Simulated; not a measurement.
# Cs2CaBr4 at 2 levels of theory: results, times and hardware

The system is a crystal of composition Cs2CaBr4. A relaxation of cell and atoms at the r²SCAN+rVV10 level (7 atoms, 4×4×4 k mesh) took 1.7 min, on 4 threads of an Arm Neoverse N1.

Starting cell: 7 atoms, space group I-42m, edges of 7.238 Å, angles of 108.3°, 108.3° and 111.9°, 41.64 Å³ per atom. Relaxation of cell and atoms, computed with an electronic-structure code. Further output: fields on a grid. Settings: plane waves to 500 eV with PAW; a 4×4×4 k mesh; no spin polarisation. r²SCAN+rVV10 took 1.7 min on 4 threads of an Arm Neoverse N1. Result: relaxed volume 40.50 Å³/atom, gap 5.06 eV.

Starting cell: 7 atoms, space group I-42m, edges of 8.217 Å, angles of 132.9°, 132.9° and 68.8°, 41.74 Å³ per atom. Relaxation of cell and atoms, run with an electronic-structure code. Settings: plane waves to 420 eV with PAW; a 4×4×4 k mesh; no spin polarisation. PBEsol took 52 s on 4 threads of an Intel Xeon Platinum 8488C (Sapphire Rapids). Result: relaxed volume 61.41 Å³/atom, gap 4.41 eV.

The r²SCAN+rVV10 run was launched with `dft run input.yaml --threads 4 --pin off --max-ram 4608MiB --backend cpu --events-out ev --progress --plain --runs-dir out`.

Each time is the wall time of a single run on a shared host, where other jobs can slow it. The times of the program are those of a development build of December 2026. Gaps are read on the k mesh, which can miss the band edges. Results belong to these settings; their convergence is not shown here.
